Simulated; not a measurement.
# Timings for Sr31CO32: PBEsol and HSE06

The system is a supercell of composition Sr31CO32 with a charge of −1 per cell. A run at the HSE06 level (64 atoms, 1×1×1 shifted k mesh) needed 54 s, on one NVIDIA GB300 GPU and 8 threads of an Arm Neoverse V2.

Cell: 64 atoms, edges of 10.245 Å, angles of 90°, 16.80 Å³ per atom. Single point with forces, populations and analysis of states, run with an electronic-structure code. Settings: plane waves to 420 eV with PAW; a 1×1×1 shifted k mesh; spin-polarised; symmetry off. HSE06 took 54 s on one NVIDIA GB300 GPU and 8 threads of an Arm Neoverse V2. Result: gap 1.98 eV, largest force 0.707 eV/Å, net moment 1.00 μB.

The forces show that the atoms are well away from equilibrium.

Starting cell: 64 atoms, edges of 10.245 Å, angles of 90°, 16.80 Å³ per atom. Its atoms' positions may differ from those above. Relaxation of the atoms, run with an electronic-structure code. Further output: populations. Settings: plane waves to 420 eV with PAW; a 1×1×1 shifted k mesh; spin-polarised; symmetry off. PBEsol took 35 s on one NVIDIA GB300 GPU and 8 threads of an Arm Neoverse V2. Result: gap 0.28 eV, net moment 1.00 μB.

The HSE06 run was launched with `dft run in.yaml --threads 8 --pin off --max-ram 118750MiB --runs-dir r --events-out ev --progress --plain --backend cuda --devices 0,`.

Each time is the wall time of a single run on a shared host, where other jobs can slow it. Other jobs may have used the GPU too. The times of the program are those of a development build of December 2026. With spin, its times can include a search for a lower state. Gaps lie between the cell's highest filled and lowest empty level on the k mesh. The results hold for the settings shown, and need not be converged.
